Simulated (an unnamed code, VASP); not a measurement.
# K2UO4 at 2 levels of theory: results, times and hardware

The system is a crystal of composition K2UO4. A relaxation at fixed volume at the r²SCAN level (7 atoms, 8×8×8 k mesh) finished in 33 s in the unnamed code, on 8 threads of an Arm Neoverse V1.

Starting cell: 7 atoms, space group I4/mmm, edges of 7.264 Å, angles of 145.3°, 145.3° and 49.8°, 17.62 Å³ per atom. Relaxation at fixed volume, computed with the unnamed code. Settings: plane waves to 500 eV with PAW; an 8×8×8 k mesh; no spin polarisation. r²SCAN took 33 s on 8 threads of an Arm Neoverse V1. Result: gap 2.24 eV.

The cell is the same as at the start above. Single point with forces and stress, computed with VASP 6.6.1. Settings: plane waves to 600 eV with PAW (K_sv, O, U); an 8×8×8 k mesh; no spin polarisation; PBE. Result: gap 2.01 eV, pressure 2.3 GPa, largest force 0.100 eV/Å.

A busy host probably lengthened the run of PBE.

The r²SCAN run was launched with `dft run input.yaml --threads 8 --pin off --max-ram 12288MiB --backend cpu --events-out ev --progress --plain --runs-dir out`.

Each time is the wall time of a single run on a host shared with other jobs, which makes it rough. The times of the unnamed code are those of a development build of December 2026. Gaps are read on the k mesh, which can miss the band edges. The results hold for the settings shown, and need not be converged.
